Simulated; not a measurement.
# How long does r²SCAN take for C6H5ClOS?

C6H5ClOS (SMILES Cc1cc(Cl)sc1C=O) has 14 atoms, and is taken here as neutral and with spin multiplicity 1. A run at the r²SCAN-D4/def2-SVP level (159 basis functions) needed 3.3 s, on 4 threads of an Arm Neoverse V1. Every run below took under ten seconds.

Neighbour distances include: C–Cl 1.70 Å, C–S 1.72 to 1.74 Å, C–O 1.21 Å, C–C 1.37 to 1.49 Å. Single points, computed with an electronic-structure code. Each one ran with 4 threads of an Arm Neoverse V1.
- r²SCAN-D4 (def2-SVP, 159 functions; no search from other starts): 3.3 s; energy −1164.53188 hartree
- HF (STO-3G, 58 functions): 0.37 s; energy −1148.89693 hartree

No cost ratio is given, since the runs differ in settings.

The r²SCAN-D4/def2-SVP run was launched with `dft run input.yaml --threads 4 --pin off --max-ram 7830MiB --events-out events.jsonl --progress --plain --runs-dir runs`.

Each time is the wall time of a single run on a host shared with other jobs, which makes it rough. The times of the program are those of a development build of December 2026. Unless noted, its times include a search for a lower state from other starts. The results hold for the settings shown, and need not be converged.
